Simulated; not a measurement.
PdCl2: results and run times by method

PdCl2 has 3 atoms, and is taken here as neutral and with spin multiplicity 5, which need not be its ground state. A run at the CCSD(T)/def2-TZVPP level (140 basis functions) finished in 41 s, on 4 threads of an Arm Neoverse V1, building on an earlier run. Every run below took under a minute.

Neighbour distances: Pd–Cl 2.28 Å. Single points, run with an electronic-structure code. Settings: unrestricted. Each run used 4 threads of an Arm Neoverse V1.

Method      Basis                       Energy (hartree)  Correlation energy (hartree)  Wall time  Notes
PBE-D4      def2-TZVP (114 functions)   −1047.87512       –                             3.4 s      no search from other starts; core potential; started from an earlier run
revPBE-D4   def2-TZVP (114 functions)   −1048.12705       –                             3.7 s      no search from other starts; core potential; started from an earlier run
r²SCAN-D4   def2-TZVP (114 functions)   −1048.20872       –                             12 s       no search from other starts; core potential; started from an earlier run
HF          STO-3G (45 functions)       −5798.58713       –                             0.60 s     no search from other starts
HSE06-D4    def2-TZVP (114 functions)   −1047.87290       –                             5.5 s      no search from other starts; core potential; started from an earlier run
PBE0-D4     def2-TZVP (114 functions)   −1047.88850       –                             31 s       core potential; started from an earlier run
r²SCANh-D4  def2-TZVP (114 functions)   −1048.17637       –                             11 s       no search from other starts; core potential; started from an earlier run
B2PLYP      def2-TZVP (114 functions)   −1047.78247       –                             11 s       10 frozen orbitals; no search from other starts; core potential; started from an earlier run
MP2         def2-TZVP (114 functions)   −1046.74353       −0.77207                      1.8 s      10 frozen orbitals; no search from other starts; core potential; started from an earlier run
RPA@PBE     def2-TZVP (114 functions)   −1047.16003       −1.33931                      3.0 s      10 frozen orbitals; no search from other starts; core potential; started from an earlier run
CCSD(T)     def2-TZVPP (140 functions)  −1046.99019       −1.01442                      41 s       10 frozen orbitals; no search from other starts; core potential; started from an earlier run

No ratio to PBE-D4/def2-TZVP is drawn for the higher levels, because of different settings or a start from an earlier run. The T1 diagnostic reaches 0.056, so coupled cluster is less dependable here than usual.

The CCSD(T)/def2-TZVPP run was launched with:
    dft run in.yaml --threads 4 --pin off --events-out ev --progress --plain --max-ram 3916MiB

Times are wall-clock times, each measured once on a shared host, where other jobs can slow it. The times of the program are those of a development build of December 2026. Unless noted, its times include a search for a lower state from other starts. The results hold for the settings shown, and need not be converged.
